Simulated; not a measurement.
# C2H2F6Ge at 3 levels of theory: results, times and hardware

C2H2F6Ge has 11 atoms, and is taken here as neutral and with spin multiplicity 3, which need not be its ground state. A run at the PBE0-D4/def2-TZVP level (308 basis functions) finished in 79 s, on 4 threads of an Arm Neoverse V2.

Neighbour distances: Ge–C 1.99 Å, C–F 1.34 to 1.35 Å, Ge–H 1.53 Å. Single points, computed with an electronic-structure code. Settings: def2-TZVP (308 functions); unrestricted; no search from other starts. Each one ran with 4 threads of an Arm Neoverse V2.

| Method | Energy (hartree) | Wall time | Notes |
| --- | --- | --- | --- |
| PBE-D4 | −2752.56043 | 10 s | started from an earlier run |
| r²SCAN-D4 | −2753.22249 | 35 s | started from an earlier run |
| PBE0-D4 | −2752.58553 | 79 s |  |

No ratio to PBE-D4 is drawn for r²SCAN-D4 or PBE0-D4, because of different settings or a start from an earlier run.

The PBE0-D4 run was launched with `dft run in.yaml --threads 4 --pin off --events-out ev --progress --plain --max-ram 4787MiB`.

Times are wall-clock times, each measured once on a host shared with other jobs, which makes it rough. The times of the program are those of a development build of December 2026. The results hold for the settings shown, and need not be converged.
